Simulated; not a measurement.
# Timings for BPH2S: r²SCAN and PBE0

BPH2S (SMILES PB=S) has 5 atoms, and is taken here as neutral and with spin multiplicity 3, which need not be its ground state. A run at the PBE0/def2-TZVPD level (144 basis functions) took 67 s, on 2 threads of an Intel Xeon at 2.5 GHz (Skylake/Cascade Lake). Every run below took under five minutes.

Neighbour distances: B–S 1.61 Å, B–P 1.88 Å, P–H 1.42 Å. Single point, computed with an electronic-structure code. Settings: def2-TZVPD (144 functions); unrestricted. PBE0 took 67 s on 2 threads of an Intel Xeon at 2.5 GHz (Skylake/Cascade Lake). Result: energy −765.18898 hartree.

Another geometry was used too. Neighbour distances: B–S 1.60 Å, B–P 1.86 Å, P–H 1.39 Å. Single point, run with an electronic-structure code. Settings: def2-SVP (60 functions); unrestricted; no search from other starts. r²SCAN-D4 took 6.0 s on 2 threads of an Intel Xeon at 2.5 GHz (Skylake/Cascade Lake). Result: energy −765.14101 hartree.

The PBE0/def2-TZVPD run was launched with `dft run input.yaml --threads 2 --pin off --max-ram 4350MiB --events-out events.jsonl --progress --plain --runs-dir runs`.

Times are wall-clock times, each measured once on a shared host, where other jobs can slow it. The program was a development build of December 2026, and later builds may differ in speed. Unless noted, its times include a search for a lower state from other starts. The results hold for the settings shown, and need not be converged.
